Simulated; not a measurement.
# NaSiNH3Br: results and run times by method

NaSiNH3Br has 7 atoms, and is taken here as neutral and with spin multiplicity 1. A run at the CCSD(T)/def2-SVP level (94 basis functions) needed 13 s, on 1 thread of an Arm Neoverse V1.

Neighbour distances include: Si–Br 2.55 Å, Na–Br 2.65 Å, Na–Si 3.22 Å, Si–N 1.89 Å. Single points, run with an electronic-structure code. Each one ran with 1 thread of an Arm Neoverse V1.
- PBE0 (def2-TZVPD, 199 functions; also forces): 17 s; energy −3082.03038 hartree, HOMO–LUMO gap 3.70 eV, dipole 8.20 D
- MP2 (def2-TZVPP, 195 functions; 16 frozen orbitals): 8.7 s; energy −3080.30379 hartree, correlation energy −0.78804 hartree
- CCSD(T) (def2-SVP, 94 functions; 16 frozen orbitals): 13 s; energy −3079.52596 hartree, correlation energy −0.55026 hartree

No ratio to PBE0/def2-TZVPD is drawn for MP2/def2-TZVPP or CCSD(T)/def2-SVP, since the runs differ in settings.

The CCSD(T)/def2-SVP run was launched with `dft run input.yaml --threads 1 --pin off --max-ram 2610MiB --events-out events.jsonl --progress --plain --runs-dir runs`.

Each time is the wall time of a single run on a host shared with other jobs, which makes it rough. The times of the program are those of a development build of December 2026. Unless noted, its times include a search for a lower state from other starts. Results belong to these settings; their convergence is not shown here.
